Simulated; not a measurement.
C21H4F8N4OOs at 7 levels of theory: results, times and hardware

C21H4F8N4OOs has 39 atoms, and is taken here as neutral and with spin multiplicity 3, which need not be its ground state. A run at the MP2/def2-SVP level (528 basis functions) needed 18 s, on one NVIDIA H100 GPU and 4 threads of an AMD EPYC 7R13 (Zen 3), building on an earlier run. Every run below took under five minutes.

Neighbour distances include: Os–N 2.04 to 2.10 Å, Os–C 1.82 Å, C–F 1.32 Å, C–O 1.16 Å. Single points, computed with an electronic-structure code. Settings: unrestricted; no search from other starts; core potential; started from an earlier run. Each run used one NVIDIA H100 GPU and 4 threads of an AMD EPYC 7R13 (Zen 3).

Method     Basis                       Energy (hartree)  Correlation energy (hartree)  Wall time  Notes
PBE-D4     def2-TZVP (1118 functions)  −1985.23124       –                             16 s       density fitting
revPBE-D4  def2-TZVP (1118 functions)  −1986.84856       –                             14 s       density fitting
r²SCAN-D4  def2-TZVP (1118 functions)  −1986.28536       –                             23 s       density fitting
PBE0-D4    def2-TZVP (1118 functions)  −1985.14077       –                             23 s       density fitting
MP2        def2-SVP (528 functions)    −1979.29021       −5.26341                      18 s       34 frozen orbitals

No ratio to PBE-D4/def2-TZVP is drawn for r²SCAN-D4/def2-TZVP, PBE0-D4/def2-TZVP or MP2/def2-SVP, because of different settings or a start from an earlier run. ⟨S²⟩ of the unrestricted determinant reaches 3.23, against 2.00 for a pure spin state.

Another geometry was used too. Neighbour distances include: Os–N 2.06 Å, Os–C 1.80 Å, C–F 1.32 Å, C–O 1.17 Å. Single points, computed with an electronic-structure code. Settings: unrestricted; no search from other starts; density fitting; core potential. Hardware for each run: one NVIDIA H100 GPU and 4 threads of an AMD EPYC 7R13 (Zen 3).

Method   Basis                      Energy (hartree)  Wall time  Notes
BLYP-D4  def2-SVP (528 functions)   −1984.67226       15 s
PBE0-DH  def2-SVPD (774 functions)  −1982.74521       64 s       34 frozen orbitals; also forces

No ratio is drawn from the two times, since the runs differ in settings.

The MP2/def2-SVP run was launched with:
    dft run in.yaml --threads 4 --pin off --events-out ev --progress --plain --max-ram 46080MiB --backend cuda --devices 0, --max-vram 37GiB

Times are wall-clock times, each measured once on a shared host, where other jobs can slow it. Other jobs may have used the GPU too. The program was a development build of December 2026, and later builds may differ in speed. Results belong to these settings; their convergence is not shown here.
